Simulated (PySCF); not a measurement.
# C5H10Si: results and run times by method

C5H10Si (SMILES C=C[SiH](C)C=C) has 16 atoms, and is taken here as neutral and with spin multiplicity 1. A TDDFT calculation at the PBE0/def2-SVPD level (204 basis functions) finished in 26 s in PySCF, on 1 thread of an Arm Neoverse V1. Every run below took under a minute.

Neighbour distances: Si–C 1.89 to 1.90 Å, C–C 1.32 Å, Si–H 1.48 Å, C–H 1.08 to 1.09 Å. TDDFT calculations with polarisability, computed with PySCF 2.14.0 (with in-house routines). Settings: density fitting. Each run used 1 thread of an Arm Neoverse V1.

| Method | Basis | Lowest singlet excitation (eV) | HOMO–LUMO gap (eV) | Wall time | Notes |
| --- | --- | --- | --- | --- | --- |
| CAM-B3LYP | aug-pcSseg-1 (253 functions) | 6.32 | 9.28 | 54 s | 6 singlets and 2 triplets; continuum solvent, benzene |
| PBE0 | def2-SVPD (204 functions) | 6.11 | 7.08 | 26 s | 6 singlets and 2 triplets |
| ωB97X-D | 6-31++G** (172 functions) | 6.35 | 10.59 | 30 s | 6 singlets and 5 triplets; continuum solvent, acetone |

No ratio to CAM-B3LYP/aug-pcSseg-1 is drawn for PBE0/def2-SVPD or ωB97X-D/6-31++G**, since the runs differ in settings.

Each time is the wall time of a single run on a shared host, where other jobs can slow it. Results belong to these settings; their convergence is not shown here.
